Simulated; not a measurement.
# How long does CCSD(T) take for C2H6BrSi?

C2H6BrSi (SMILES C[Si](C)Br) has 10 atoms, and is taken here as neutral and with spin multiplicity 2. A run at the CCSD(T)/def2-SVP level (108 basis functions) finished in 32 s, on 2 threads of an Arm Neoverse V2. Every run below took under a minute.

Neighbour distances: Si–Br 2.29 Å, Si–C 1.90 Å, C–H 1.11 Å. Single points, run with an electronic-structure code. Settings: unrestricted. Each one ran with 2 threads of an Arm Neoverse V2.

| Method | Basis | Energy (hartree) | Correlation energy (hartree) | Dipole (D) | Wall time | Notes |
| --- | --- | --- | --- | --- | --- | --- |
| PBE0 | def2-TZVPD (228 functions) | −2943.01780 | – | 2.40 | 12 s | also forces |
| MP2 | def2-TZVPP (236 functions) | −2941.38645 | −0.73180 | – | 7.2 s | 16 frozen orbitals |
| CCSD(T) | def2-SVP (108 functions) | −2940.80887 | −0.66121 | – | 32 s | 16 frozen orbitals |

No ratio to PBE0/def2-TZVPD is drawn for MP2/def2-TZVPP or CCSD(T)/def2-SVP, since the runs differ in settings.

Another geometry was used too. Neighbour distances: Si–Br 2.28 Å, Si–C 1.90 Å, C–H 1.09 Å. Single point, run with an electronic-structure code. Settings: def2-SVP (108 functions); unrestricted; no search from other starts. r²SCAN-D4 took 3.3 s on 2 threads of an Arm Neoverse V2. Result: energy −2942.95160 hartree.

The CCSD(T)/def2-SVP run was launched with `dft run input.yaml --threads 2 --pin off --max-ram 4350MiB --events-out events.jsonl --progress --plain --runs-dir runs`.

Each time is the wall time of a single run on a shared host, where other jobs can slow it. The times of the program are those of a development build of December 2026. Unless noted, its times include a search for a lower state from other starts. The results hold for the settings shown, and need not be converged.
